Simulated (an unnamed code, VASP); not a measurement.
# Si30N2 at 4 levels of theory: results, times and hardware

The system is a supercell of composition Si30N2. A run at the HSE06 level (32 atoms, 1×1×1 shifted k mesh) finished in 20 s in the unnamed code, on 8 threads of an Arm Neoverse V2, building on an earlier run.

Cell: 32 atoms, edges of 9.474 Å, angles of 109.5°, 20.46 Å³ per atom. Single points with forces, run with the unnamed code. Settings: a 1×1×1 shifted k mesh; no spin polarisation. Hardware for each run: 8 threads of an Arm Neoverse V2.

| Method | Basis | Gap (eV) | Largest force (eV/Å) | Wall time | Notes |
| --- | --- | --- | --- | --- | --- |
| LDA | PAW (an earlier set), 420 eV | 0.72 | 0.187 | 2.9 s |  |
| PBE | PAW (an earlier set), 550 eV | 0.78 | 0.001 | 4.4 s |  |
| r²SCAN | PAW (an earlier set), 500 eV | 1.00 | 0.088 | 6.2 s |  |
| HSE06 | PAW (an earlier set), 420 eV | 1.52 | 0.181 | 20 s | started from an earlier run; also populations and analysis of states |

No ratio to PBE is drawn for r²SCAN or HSE06, since the runs differ in settings. The gap is 0.80 eV wider with HSE06 than with LDA. At one k point in this cell, the results of HSE06 may be off.

The cell is the same as above. Single points with forces and stress, computed with VASP 6.6.1. Settings: a 1×1×1 shifted k mesh; no spin polarisation; symmetry off. Each one ran with 1 MPI rank on an AMD EPYC (Zen 5).

| Method | Basis | Gap (eV) | Pressure (GPa) | Largest force (eV/Å) | Notes |
| --- | --- | --- | --- | --- | --- |
| PBE | PAW (N, Si), 520 eV | 0.78 | −4.8 | 0.008 | also fields on a grid |
| r²SCAN | PAW (N, Si), 580 eV | 1.01 | −6.6 | 0.076 |  |
| HSE06 | PAW (N, Si), 520 eV | 1.56 | −7.3 | 0.169 | PRECFOCK = Fast; also fields on a grid |

From PBE to HSE06 the gap goes from 0.78 to 1.56 eV.

The HSE06 (unnamed code) run was launched with `dft run input.yaml --threads 8 --pin off --max-ram 18841MiB --backend cpu --events-out ev --progress --plain --runs-dir out`.

Each time is the wall time of a single run on a shared host, where other jobs can slow it. The unnamed code was a development build of December 2026, and later builds may differ in speed. Gaps lie between the cell's highest filled and lowest empty level on the k mesh. The 1×1×1 mesh is coarse, and a denser one would cost more. Results belong to these settings; their convergence is not shown here.
